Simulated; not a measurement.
# C5H5BrO at 2 levels of theory: results, times and hardware

C5H5BrO (SMILES C=C(C)C(Br)=C=O) has 12 atoms, and is taken here as neutral and with spin multiplicity 1. A run at the r²SCAN-D4/def2-SVP level (141 basis functions) finished in 2.1 s, on 4 threads of an Arm Neoverse V1. Every run below took under ten seconds.

Neighbour distances: C–Br 1.93 Å, C–O 1.16 Å, C–C 1.31 to 1.50 Å, C–H 1.08 to 1.09 Å. Single points, computed with an electronic-structure code. Hardware for each run: 4 threads of an Arm Neoverse V1.
- r²SCAN-D4 (def2-SVP, 141 functions; no search from other starts): 2.1 s; energy −2842.19365 hartree
- HF (STO-3G, 53 functions): 0.24 s; energy −2808.34134 hartree

No ratio is drawn from the two times, since the runs differ in settings.

The r²SCAN-D4/def2-SVP run was launched with `dft run input.yaml --threads 4 --pin off --max-ram 7830MiB --events-out events.jsonl --progress --plain --runs-dir runs`.

Times are wall-clock times, each measured once on a shared host, where other jobs can slow it. The times of the program are those of a development build of December 2026. Unless noted, its times include a search for a lower state from other starts. Results belong to these settings; their convergence is not shown here.
